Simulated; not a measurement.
# The cost of calculations on Mg64CO64

The system is a supercell of composition Mg64CO64 with a charge of +1 per cell. A run at the HSE06 level (129 atoms, 1×1×1 k mesh) took 64 s, on one NVIDIA H100 GPU and 4 threads of an AMD EPYC 7R13 (Zen 3), building on an earlier run. Every run below took under five minutes.

Cell: 129 atoms, edges of 12.033 Å, angles of 60°, 9.55 Å³ per atom. Single points with forces, computed with an electronic-structure code. Settings: a 1×1×1 k mesh; spin-polarised; total moment held. Each one ran with one NVIDIA H100 GPU and 4 threads of an AMD EPYC 7R13 (Zen 3).

| Method | Basis | Gap (eV) | Largest force (eV/Å) | Net moment (μB) | Wall time | Notes |
| --- | --- | --- | --- | --- | --- | --- |
| PBE | PAW (an earlier set), 420 eV | 0.87 | 0.015 | 1.00 | 2.8 s | started from an earlier run |
| r²SCAN | PAW (an earlier set), 500 eV | 1.43 | 0.671 | 1.00 | 4.0 s |  |
| HSE06 | PAW (an earlier set), 420 eV | 2.67 | 1.512 | 1.00 | 64 s | started from an earlier run; also populations, field gradients and analysis of states |

No ratio to PBE is drawn for r²SCAN or HSE06, since the runs differ in settings. The gap is 1.80 eV wider with HSE06 than with PBE.

Times are wall-clock times, each measured once on a shared host, where other jobs can slow it. Other jobs may have used the GPU too. The program was a development build of December 2026, and later builds may differ in speed. With spin, its times can include a search for a lower state. Gaps lie between the cell's highest filled and lowest empty level on the k mesh. Results belong to these settings; their convergence is not shown here.
